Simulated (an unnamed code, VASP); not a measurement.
# The cost of calculations on Sn2GeTe3

The system is a crystal of composition Sn2GeTe3. A relaxation of cell and atoms at the r²SCAN+rVV10 level (6 atoms, 6×6×2 k mesh) finished in 35 s in the unnamed code, on 2 threads of an Intel Xeon 6975P-C (Granite Rapids).

Starting cell: 6 atoms, space group P-3m1, edges of 4.328, 4.328 and 10.830 Å, angles of 90°, 90° and 120°, 29.28 Å³ per atom. Relaxation of cell and atoms, computed with the unnamed code. Settings: plane waves to 500 eV with PAW; a 6×6×2 k mesh; no spin polarisation. r²SCAN+rVV10 took 35 s on 2 threads of an Intel Xeon 6975P-C (Granite Rapids). Result: relaxed volume 29.90 Å³/atom, no gap.

The cell is the same as at the start above. Single point with forces, stress and fields on a grid, computed with VASP 6.6.1. Settings: plane waves to 500 eV with PAW (Ge_d, Sn_d, Te); a 6×6×2 k mesh; no spin polarisation; PBEsol. Result: no gap, pressure 0.0 GPa.

The r²SCAN+rVV10 run was launched with `dft run input.yaml --threads 2 --pin off --max-ram 2211MiB --backend cpu --events-out ev --progress --plain --runs-dir out`.

Times are wall-clock times, each measured once on a host shared with other jobs, which makes it rough. The unnamed code was a development build of December 2026, and later builds may differ in speed. The results hold for the settings shown, and need not be converged.
